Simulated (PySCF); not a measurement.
# What KT3 and PBE0 cost for C5H7NS

C5H7NS (SMILES [H]N=CC1CC=CS1) has 14 atoms, and is taken here as neutral and with spin multiplicity 1. An NMR calculation at the PBE0/pcSseg-1 level (161 basis functions) needed 18 s in PySCF, on 1 thread of an Intel Xeon Platinum 8488C (Sapphire Rapids). Every run below took under five minutes.

Neighbour distances include: C–S 1.75 to 1.84 Å, C–N 1.25 Å, C–C 1.32 to 1.54 Å, N–H 1.02 Å. NMR calculations with field gradients, run with PySCF 2.14.0 (with in-house routines). Settings: density fitting.
- KT3 (6-311+G(2d,p), 239 functions; also a triplet excitation and fields on a grid): 63 s on 1 thread of an Arm Neoverse V1; mean C shielding 91.6 ppm, mean H shielding 26.18 ppm, HOMO–LUMO gap 3.94 eV
- PBE0 (pcSseg-1, 161 functions): 18 s on 1 thread of an Intel Xeon Platinum 8488C (Sapphire Rapids); mean C shielding 80.1 ppm, mean H shielding 25.82 ppm, HOMO–LUMO gap 6.24 eV

No ratio is drawn from the two times, since the runs differ in hardware and settings.

Times are wall-clock times, each measured once on a host shared with other jobs, which makes it rough. The results hold for the settings shown, and need not be converged.
